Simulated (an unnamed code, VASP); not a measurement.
# Timings for CsCl: PBE, HSE06 and more

The system is a slab of composition CsCl. A run at the HSE06 level (2 atoms, 6×6×1 k mesh) needed 52 s in the unnamed code, on one NVIDIA H100 GPU and 2 threads of an AMD EPYC 7R13 (Zen 3).

Cell: 2 atoms, edges of 5.708, 5.708 and 24.600 Å, angles of 90°, 90° and 120°. Single points with forces, stress and bands on a path, run with the unnamed code. Settings: a 6×6×1 k mesh; no spin polarisation.

| Method | Basis | Gap (eV) | Wall time | Hardware | Notes |
| --- | --- | --- | --- | --- | --- |
| PBE | PAW, 420 eV | 4.36 | 7.5 s | 2 threads, AMD EPYC 7R13 (Zen 3) |  |
| r²SCAN | PAW, 500 eV | 5.16 | 13 s | 2 threads, AMD EPYC 7R13 (Zen 3) | also fields on a grid |
| HF | PAW, 420 eV | 10.11 | 2.3 min | 1 × NVIDIA H100 + 2 threads, AMD EPYC 7R13 (Zen 3) | also fields on a grid |
| HSE06 | PAW, 420 eV | 5.47 | 52 s | 1 × NVIDIA H100 + 2 threads, AMD EPYC 7R13 (Zen 3) | also fields on a grid |
| PBE0 | PAW, 420 eV | 6.16 | 77 s | 1 × NVIDIA H100 + 2 threads, AMD EPYC 7R13 (Zen 3) |  |

No ratio to PBE is drawn for r²SCAN, HSE06 or PBE0, since the runs differ in hardware or settings. From PBE to HSE06 the gap goes from 4.36 to 5.47 eV.

The cell is the same as above. Single points with forces and stress, run with VASP 6.6.1. Settings: a 6×6×1 k mesh; no spin polarisation.

| Method | Basis | Gap (eV) | Hardware | Notes |
| --- | --- | --- | --- | --- |
| PBE | PAW (Cl, Cs_sv), 400 eV | 4.36 | 1 MPI rank, AMD EPYC (Zen 5) |  |
| r²SCAN | PAW (Cl, Cs_sv), 440 eV | 5.16 | 1 MPI rank, AMD EPYC (Zen 5) |  |
| HF | PAW (Cl, Cs_sv), 400 eV | 9.96 | 1 MPI rank, Intel Xeon Platinum 8375C (Ice Lake) | also fields on a grid |
| PBE0 | PAW (Cl, Cs_sv), 400 eV | 6.13 | 1 MPI rank, AMD EPYC (Zen 5) | also fields on a grid |

From PBE to PBE0 the gap goes from 4.36 to 6.13 eV.

Each step of the PBE0 (VASP) run was launched with `mpirun -np 1 vasp_std > vasp.out`.

Each time is the wall time of a single run on a shared host, where other jobs can slow it. Other jobs may have used the GPU too. The times of the unnamed code are those of a development build of December 2026. Gaps lie between the cell's highest filled and lowest empty level on the k mesh. Results belong to these settings; their convergence is not shown here.
